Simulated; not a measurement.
How long does PBE0 take for C4H14In2O2?

C4H14In2O2 has 22 atoms, and is taken here as neutral and with spin multiplicity 3, which need not be its ground state. A run at the PBE0-D4/def2-TZVP level (370 basis functions) needed 14 s, on one NVIDIA H100 GPU and 2 threads of an AMD EPYC 7R13 (Zen 3).

Neighbour distances include: In–In 3.39 Å, In–O 2.20 to 2.21 Å, C–O 1.42 Å, C–C 1.52 Å. Single points, run with an electronic-structure code. Settings: def2-TZVP (370 functions); unrestricted; no search from other starts; core potential. Each run used one NVIDIA H100 GPU and 2 threads of an AMD EPYC 7R13 (Zen 3).

Method     Energy (hartree)  Wall time  Notes
PBE-D4     −691.15857        13 s       started from an earlier run
r²SCAN-D4  −691.49819        19 s       started from an earlier run
PBE0-D4    −691.16008        14 s

No ratio to PBE-D4 is drawn for r²SCAN-D4 or PBE0-D4, because of different settings or a start from an earlier run.

The PBE0-D4 run was launched with:
    dft run in.yaml --threads 2 --pin off --events-out ev --progress --plain --max-ram 32768MiB --backend cuda --devices 0, --max-vram 18GiB

Each time is the wall time of a single run on a host shared with other jobs, which makes it rough. Other jobs may have used the GPU too. The program was a development build of December 2026, and later builds may differ in speed. Results belong to these settings; their convergence is not shown here.
